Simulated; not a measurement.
GaSiNHCl2: results and run times by method

GaSiNHCl2 (SMILES Cl[SiH]=[N][Ga][Cl]) has 6 atoms, and is taken here as neutral and with spin multiplicity 2. A run at the r²SCAN-D4/def2-SVP level (105 basis functions) took 2.3 s, on 2 threads of an Intel Xeon 6975P-C (Granite Rapids).

Neighbour distances include: Ga–Cl 2.17 Å, Ga–N 1.96 Å, Si–Cl 2.01 Å, Si–N 1.62 Å. Single points, computed with an electronic-structure code. Settings: unrestricted. Each one ran with 2 threads of an Intel Xeon 6975P-C (Granite Rapids).

Method     Basis                     Energy (hartree)  Wall time  Notes
r²SCAN-D4  def2-SVP (105 functions)  −3189.38144       2.3 s      no search from other starts
HF         STO-3G (51 functions)     −3150.12045       6.6 s

No ratio is drawn from the two times, since the runs differ in settings. ⟨S²⟩ of the unrestricted determinant reaches 1.51, against 0.75 for a pure spin state.

The r²SCAN-D4/def2-SVP run was launched with:
    dft run input.yaml --threads 2 --pin off --max-ram 4350MiB --events-out events.jsonl --progress --plain --runs-dir runs

Times are wall-clock times, each measured once on a host shared with other jobs, which makes it rough. The times of the program are those of a development build of December 2026. Unless noted, its times include a search for a lower state from other starts. The results hold for the settings shown, and need not be converged.
